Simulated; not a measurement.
# What PBE and HSE06 cost for Ba8Sn8O23

The system is a supercell of composition Ba8Sn8O23 with a charge of +1 per cell. A run at the HSE06 level (39 atoms, 1×1×1 shifted k mesh) needed 69 s, on one NVIDIA H100 GPU and 2 threads of an AMD EPYC 7R13 (Zen 3), building on an earlier run. Every run below took under five minutes.

Cell: 39 atoms, edges of 8.352 Å, angles of 90°, 14.94 Å³ per atom. Single points with forces, run with an electronic-structure code. Settings: a 1×1×1 shifted k mesh; spin-polarised; total moment held. Each one ran with one NVIDIA H100 GPU and 2 threads of an AMD EPYC 7R13 (Zen 3).
- PBE (plane waves to 550 eV with PAW): 14 s; gap 0.28 eV, largest force 0.012 eV/Å, net moment 1.00 μB
- r²SCAN (plane waves to 500 eV with PAW): 12 s; gap 0.54 eV, largest force 0.164 eV/Å, net moment 1.00 μB
- HSE06 (plane waves to 420 eV with PAW; started from an earlier run; also populations, field gradients and analysis of states): 69 s; gap 0.91 eV, largest force 0.117 eV/Å, net moment 1.00 μB

No ratio to PBE is drawn for r²SCAN or HSE06, since the runs differ in settings. At one k point in this cell, the results of HSE06 may be off.

Times are wall-clock times, each measured once on a host shared with other jobs, which makes it rough. Other jobs may have used the GPU too. The program was a development build of December 2026, and later builds may differ in speed. With spin, its times can include a search for a lower state. Gaps lie between the cell's highest filled and lowest empty level on the k mesh. The 1×1×1 mesh is coarse, and a denser one would cost more. The results hold for the settings shown, and need not be converged.
